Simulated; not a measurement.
# Sc3O3: results and run times by method

Sc3O3 has 6 atoms, and is taken here with a charge of +1 and with spin multiplicity 1. A run at the CCSD(T)/def2-SVP level (135 basis functions) finished in 39 s, on 4 threads of an Arm Neoverse V2, building on an earlier run.

Neighbour distances: Sc–Sc 2.86 to 2.96 Å, Sc–O 1.85 to 2.04 Å. Single points, computed with an electronic-structure code. Settings: no search from other starts. Each one ran with 4 threads of an Arm Neoverse V2.

| Method | Basis | Energy (hartree) | Correlation energy (hartree) | HOMO–LUMO gap (eV) | Wall time | Notes |
| --- | --- | --- | --- | --- | --- | --- |
| PBE-D4 | def2-TZVP (228 functions) | −2507.15555 | – | 1.20 | 6.0 s | started from an earlier run; also forces |
| r²SCAN-D4 | def2-TZVP (228 functions) | −2507.82740 | – | 1.46 | 12 s | started from an earlier run |
| HF | STO-3G (69 functions) | −2478.31598 | – | 6.46 | 0.50 s |  |
| PBE0-D4 | def2-TZVP (228 functions) | −2507.20605 | – | 2.80 | 9.5 s | started from an earlier run |
| r²SCANh-D4 | def2-TZVP (228 functions) | −2507.78161 | – | 2.11 | 15 s | started from an earlier run |
| ωB97M-V | def2-TZVP (228 functions) | −2507.81426 | – | 5.69 | 25 s | started from an earlier run |
| MP2 | def2-TZVP (228 functions) | −2505.65559 | −1.56536 | – | 9.0 s | 18 frozen orbitals; started from an earlier run |
| CCSD(T) | def2-SVP (135 functions) | −2504.81480 | −1.29305 | – | 39 s | 18 frozen orbitals; started from an earlier run |

No ratio to PBE-D4/def2-TZVP is drawn for the higher levels, since the runs differ in settings.

The CCSD(T)/def2-SVP run was launched with `dft run in.yaml --threads 4 --pin off --events-out ev --progress --plain --max-ram 4787MiB`.

Each time is the wall time of a single run on a host shared with other jobs, which makes it rough. The program was a development build of December 2026, and later builds may differ in speed. The results hold for the settings shown, and need not be converged.
